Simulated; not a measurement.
# The cost of calculations on C7H7ClO

C7H7ClO (SMILES C=C1C=C(Cl)C(C=O)C1) has 16 atoms, and is taken here as neutral and with spin multiplicity 1. A run at the CCSD(T)/def2-SVP level (165 basis functions) took 2.7 min, on 2 threads of an Arm Neoverse V2. Every run below took under five minutes.

Neighbour distances: C–Cl 1.73 Å, C–O 1.20 Å, C–C 1.34 to 1.54 Å, C–H 1.09 to 1.12 Å. Single points, computed with an electronic-structure code. Hardware for each run: 2 threads of an Arm Neoverse V2.

| Method | Basis | Energy (hartree) | Correlation energy (hartree) | Wall time | Notes |
| --- | --- | --- | --- | --- | --- |
| MP2 | def2-TZVPP (388 functions) | −805.14208 | −1.53298 | 38 s | 13 frozen orbitals |
| CCSD(T) | def2-SVP (165 functions) | −804.41548 | −1.35134 | 2.7 min | 13 frozen orbitals |

No cost ratio is given, since the runs differ in settings.

Another geometry was used too. Neighbour distances: C–Cl 1.71 Å, C–O 1.20 Å, C–C 1.33 to 1.54 Å, C–H 1.07 to 1.11 Å. Single point, run with an electronic-structure code. Settings: def2-SVP (165 functions); no search from other starts. r²SCAN-D4 took 5.7 s on 2 threads of an Arm Neoverse V2. Result: energy −805.71034 hartree, HOMO–LUMO gap 3.64 eV.

The CCSD(T)/def2-SVP run was launched with `dft run input.yaml --threads 2 --pin off --max-ram 5220MiB --events-out events.jsonl --progress --plain --runs-dir runs`.

Each time is the wall time of a single run on a host shared with other jobs, which makes it rough. The times of the program are those of a development build of December 2026. Unless noted, its times include a search for a lower state from other starts. Results belong to these settings; their convergence is not shown here.
